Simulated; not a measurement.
# Cs3F3 at 7 levels of theory: results, times and hardware

Cs3F3 has 6 atoms, and is taken here with a charge of +1 and with spin multiplicity 2. A run at the CCSD(T)/def2-SVP level (114 basis functions) needed 2.0 min, on 4 threads of an Arm Neoverse V1, building on an earlier run. Every run below took under five minutes.

Neighbour distances: Cs–Cs 4.93 to 4.96 Å, Cs–F 2.65 to 2.66 Å. Single points, run with an electronic-structure code. Settings: unrestricted; no search from other starts; core potential; started from an earlier run. Each one ran with 4 threads of an Arm Neoverse V1.

| Method | Basis | Energy (hartree) | Correlation energy (hartree) | Wall time | Notes |
| --- | --- | --- | --- | --- | --- |
| PBE-D4 | def2-TZVP (180 functions) | −359.86428 | – | 7.0 s | also forces |
| r²SCAN-D4 | def2-TZVP (180 functions) | −360.02667 | – | 33 s |  |
| B3LYP-D4 | def2-TZVP (180 functions) | −360.12656 | – | 18 s |  |
| PBE0-D4 | def2-TZVP (180 functions) | −359.80317 | – | 17 s |  |
| ωB97M-V | def2-TZVP (180 functions) | −359.78793 | – | 94 s |  |
| MP2 | def2-TZVP (180 functions) | −359.02866 | −1.05171 | 4.4 s | 3 frozen orbitals |
| CCSD(T) | def2-SVP (114 functions) | −358.28436 | −0.69327 | 2.0 min | 3 frozen orbitals |

No ratio to PBE-D4/def2-TZVP is drawn for the higher levels, since the runs differ in settings.

The CCSD(T)/def2-SVP run was launched with `dft run in.yaml --threads 4 --pin off --events-out ev --progress --plain --max-ram 4787MiB`.

Times are wall-clock times, each measured once on a host shared with other jobs, which makes it rough. The times of the program are those of a development build of December 2026. The results hold for the settings shown, and need not be converged.
